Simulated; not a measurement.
The cost of calculations on ScB31P32

The system is a supercell of composition ScB31P32 with a charge of +1 per cell. A run at the HSE06 level (64 atoms, 1×1×1 shifted k mesh) needed 3.6 min, on 7 threads of an Arm Neoverse V2. Every run below took under five minutes.

Cell: 64 atoms, edges of 9.040 Å, angles of 90°, 11.54 Å³ per atom. Single point with forces, populations and analysis of states, run with an electronic-structure code. Settings: plane waves to 420 eV with PAW; a 1×1×1 shifted k mesh; spin-polarised; symmetry off. HSE06 took 3.6 min on 7 threads of an Arm Neoverse V2. Result: largest force 0.209 eV/Å.

At one k point in this cell, the results of HSE06 may be off.

Starting cell: 64 atoms, edges of 9.040 Å, angles of 90°, 11.54 Å³ per atom. Its atoms' positions may differ from those above. Relaxation of the atoms, run with an electronic-structure code. Further output: populations. Settings: plane waves to 420 eV with PAW; a 1×1×1 shifted k mesh; spin-polarised; symmetry off. PBEsol took 1.7 min on 7 threads of an Arm Neoverse V2. Result: gap 0.16 eV, net moment 1.00 μB.

The HSE06 run was launched with:
    dft run in.yaml --threads 7 --pin off --max-ram 13300MiB --runs-dir r --events-out ev --progress --plain

Times are wall-clock times, each measured once on a host shared with other jobs, which makes it rough. The program was a development build of December 2026, and later builds may differ in speed. With spin, its times can include a search for a lower state. Gaps lie between the cell's highest filled and lowest empty level on the k mesh. The results hold for the settings shown, and need not be converged.
